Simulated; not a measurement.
# How long does RPA@PBE take for Pt4Sn2?

Pt4Sn2 has 6 atoms, and is taken here as neutral and with spin multiplicity 1. A run at the RPA@PBE/def2-TZVP level (260 basis functions) took 2.0 min, on 4 threads of an Arm Neoverse V1, building on an earlier run. Every run below took under five minutes.

Neighbour distances: Pt–Pt 2.48 to 2.50 Å, Pt–Sn 2.54 to 2.71 Å. Single points, run with an electronic-structure code. Settings: def2-TZVP (260 functions); no search from other starts; core potential; started from an earlier run. Each run used 4 threads of an Arm Neoverse V1.

| Method | Energy (hartree) | Correlation energy (hartree) | HOMO–LUMO gap (eV) | Dipole (D) | Wall time | Notes |
| --- | --- | --- | --- | --- | --- | --- |
| PBE-D4 | −906.45619 | – | 0.16 | 1.74 | 9.0 s | also forces |
| r²SCAN-D4 | −906.60611 | – | 0.46 | – | 17 s |  |
| HF | −900.45895 | – | 6.29 | – | 12 s |  |
| PBE0-D4 | −906.19684 | – | 2.15 | – | 15 s |  |
| r²SCAN0-D4 | −906.24659 | – | 2.38 | – | 24 s |  |
| ωB97M-V | −905.69607 | – | 5.63 | – | 53 s |  |
| MP2 | −903.06637 | −2.60741 | – | – | 19 s | 8 frozen orbitals |
| RPA@PBE | −903.53566 | −3.22770 | – | – | 2.0 min | 8 frozen orbitals |

No ratio to PBE-D4 is drawn for the higher levels, since the runs differ in settings.

The RPA@PBE run was launched with `dft run in.yaml --threads 4 --pin off --events-out ev --progress --plain --max-ram 4787MiB`.

Times are wall-clock times, each measured once on a host shared with other jobs, which makes it rough. The program was a development build of December 2026, and later builds may differ in speed. Results belong to these settings; their convergence is not shown here.
